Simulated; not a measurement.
# How long does CCSD(T) take for KH2O2?

KH2O2 has 5 atoms, and is taken here with a charge of +1 and with spin multiplicity 1. A run at the CCSD(T)/def2-TZVPPD level (150 basis functions) took 16 s, on 2 threads of an Arm Neoverse V2. Every run below took under a minute.

Neighbour distances: K–O 2.72 Å, O–O 1.42 Å, O–H 0.97 Å. Single points, run with an electronic-structure code. Each one ran with 2 threads of an Arm Neoverse V2.

| Method | Basis | Energy (hartree) | Correlation energy (hartree) | HOMO–LUMO gap (eV) | Wall time | Notes |
| --- | --- | --- | --- | --- | --- | --- |
| BLYP-D4 | def2-TZVPPD (150 functions) | −751.38066 | – | – | 1.8 s |  |
| PBE-D4 | def2-TZVPPD (150 functions) | −751.02712 | – | – | 1.4 s |  |
| B97M-V | def2-TZVPPD (150 functions) | −751.19664 | – | – | 7.5 s |  |
| r²SCAN-D4 | def2-TZVPPD (150 functions) | −751.28931 | – | – | 2.7 s |  |
| B3LYP-D4 | def2-TZVPPD (150 functions) | −751.41410 | – | – | 1.9 s |  |
| PBE0-D4 | def2-TZVPPD (150 functions) | −751.06840 | – | 8.97 | 1.7 s |  |
| ωB97M-V | def2-TZVPPD (150 functions) | −751.32778 | – | – | 6.5 s |  |
| B2PLYP | def2-TZVPPD (150 functions) | −751.15371 | – | – | 3.2 s | 7 frozen orbitals |
| MP2 | def2-QZVPPD (268 functions) | −750.63310 | −0.73569 | – | 5.5 s | 7 frozen orbitals |
| CCSD(T) | def2-TZVPPD (150 functions) | −750.56917 | −0.68920 | – | 16 s | 7 frozen orbitals |

At the same numerical settings on the same kind of machine, ωB97M-V/def2-TZVPPD took about 4.5 times as long as PBE-D4/def2-TZVPPD, B2PLYP/def2-TZVPPD about 2.2 times and CCSD(T)/def2-TZVPPD about 11 times. No ratio to PBE-D4/def2-TZVPPD is drawn for MP2/def2-QZVPPD, since the runs differ in settings.

The CCSD(T)/def2-TZVPPD run was launched with `dft run in.yaml --threads 2 --pin off --events-out ev --progress --plain --max-ram 5222MiB`.

Each time is the wall time of a single run on a host shared with other jobs, which makes it rough. The program was a development build of December 2026, and later builds may differ in speed. Unless noted, its times include a search for a lower state from other starts. Results belong to these settings; their convergence is not shown here.
